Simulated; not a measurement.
# How long does r²SCAN take for YbRh2Ge2?

The system is a crystal of composition YbRh2Ge2. A relaxation at fixed volume at the r²SCAN level (5 atoms, 10×10×10 k mesh) needed 57 s, on 8 threads of an Arm Neoverse V1. Every run below took under a minute.

Starting cell: 5 atoms, space group I4/mmm, edges of 5.934 Å, angles of 140.7°, 140.7° and 56.7°, 16.61 Å³ per atom. Relaxations at fixed volume, run with an electronic-structure code. Settings: a 10×10×10 k mesh; no spin polarisation. Hardware for each run: 8 threads of an Arm Neoverse V1.

| Method | Basis | Gap (eV) | Wall time |
| --- | --- | --- | --- |
| PBE | PAW, 420 eV | none | 23 s |
| r²SCAN | PAW, 500 eV | none | 57 s |

No ratio is drawn from the two times, since the runs differ in settings.

The r²SCAN run was launched with `dft run input.yaml --threads 8 --pin off --max-ram 15360MiB --backend cpu --events-out ev --progress --plain --runs-dir out`.

Each time is the wall time of a single run on a host shared with other jobs, which makes it rough. The times of the program are those of a development build of December 2026. Results belong to these settings; their convergence is not shown here.
